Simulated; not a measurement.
# How long does CCSD(T) take for C2H2Ga2?

C2H2Ga2 has 6 atoms, and is taken here as neutral and with spin multiplicity 1. A run at the CCSD(T)/def2-SVP level (102 basis functions) needed 9.9 s, on 2 threads of an Arm Neoverse V1. Every run below took under a minute.

Neighbour distances: Ga–Ga 2.81 Å, Ga–C 1.98 to 2.27 Å, C–C 1.35 Å, C–H 1.10 to 1.11 Å. Single points, run with an electronic-structure code. Each one ran with 2 threads of an Arm Neoverse V1.
- MP2 (def2-TZVPP, 186 functions; 20 frozen orbitals): 6.0 s; energy −3924.08975 hartree, correlation energy −0.73381 hartree
- CCSD(T) (def2-SVP, 102 functions; 20 frozen orbitals): 9.9 s; energy −3923.46438 hartree, correlation energy −0.69290 hartree

No cost ratio is given, since the runs differ in settings.

The CCSD(T)/def2-SVP run was launched with `dft run input.yaml --threads 2 --pin off --max-ram 4350MiB --events-out events.jsonl --progress --plain --runs-dir runs`.

Each time is the wall time of a single run on a shared host, where other jobs can slow it. The times of the program are those of a development build of December 2026. Unless noted, its times include a search for a lower state from other starts. Results belong to these settings; their convergence is not shown here.
